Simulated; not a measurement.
# CH5AlSiZn: results and run times by method

CH5AlSiZn (SMILES [ZnH][CH]1[AlH][SiH2]1) has 9 atoms, and is taken here as neutral and with spin multiplicity 1. A run at the CCSD(T)/def2-SVP level (106 basis functions) took 11 s, on 2 threads of an Intel Xeon Platinum 8259CL (Cascade Lake). Every run below took under a minute.

Neighbour distances include: Zn–C 1.94 Å, Al–Si 2.33 Å, Si–C 1.93 Å, Al–C 1.92 Å. Single points, computed with an electronic-structure code. Each run used 2 threads of an Intel Xeon Platinum 8259CL (Cascade Lake).

| Method | Basis | Energy (hartree) | Correlation energy (hartree) | Wall time | Notes |
| --- | --- | --- | --- | --- | --- |
| MP2 | def2-TZVPP (249 functions) | −2350.60100 | −1.21862 | 9.3 s | 16 frozen orbitals |
| CCSD(T) | def2-SVP (106 functions) | −2349.62740 | −0.71784 | 11 s | 16 frozen orbitals |

No ratio is drawn from the two times, since the runs differ in settings.

The CCSD(T)/def2-SVP run was launched with `dft run input.yaml --threads 2 --pin off --max-ram 4350MiB --events-out events.jsonl --progress --plain --runs-dir runs`.

Each time is the wall time of a single run on a shared host, where other jobs can slow it. The program was a development build of December 2026, and later builds may differ in speed. Unless noted, its times include a search for a lower state from other starts. The results hold for the settings shown, and need not be converged.
